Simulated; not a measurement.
The cost of calculations on C2H7BBrGa

C2H7BBrGa (SMILES B[CH2][Ga]([CH3])[Br]) has 12 atoms, and is taken here as neutral and with spin multiplicity 1. A run at the CCSD(T)/def2-SVP level (141 basis functions) took 14 s, on 2 threads of an Intel Xeon 6975P-C (Granite Rapids). Every run below took under a minute.

Neighbour distances include: Ga–Br 2.31 Å, Ga–C 1.95 to 1.99 Å, B–C 1.52 Å, C–H 1.10 Å. Single points, computed with an electronic-structure code. Each one ran with 2 threads of an Intel Xeon 6975P-C (Granite Rapids).

Method   Basis                       Energy (hartree)  Correlation energy (hartree)  Wall time  Notes
MP2      def2-TZVPP (287 functions)  −4601.22056       −0.95749                      7.5 s      21 frozen orbitals
CCSD(T)  def2-SVP (141 functions)    −4600.46061       −0.87666                      14 s       21 frozen orbitals

No ratio is drawn from the two times, since the runs differ in settings.

Another geometry was used too. Neighbour distances include: Ga–Br 2.31 Å, Ga–C 2.05 to 2.08 Å, B–C 1.54 Å, C–H 1.09 to 1.10 Å. Single point, run with an electronic-structure code. Settings: def2-SVP (141 functions); no search from other starts. r²SCAN-D4 took 1.6 s on 2 threads of an Intel Xeon 6975P-C (Granite Rapids). Result: energy −4603.61359 hartree, HOMO–LUMO gap 4.24 eV.

The CCSD(T)/def2-SVP run was launched with:
    dft run input.yaml --threads 2 --pin off --max-ram 5220MiB --events-out events.jsonl --progress --plain --runs-dir runs

Times are wall-clock times, each measured once on a shared host, where other jobs can slow it. The program was a development build of December 2026, and later builds may differ in speed. Unless noted, its times include a search for a lower state from other starts. The results hold for the settings shown, and need not be converged.
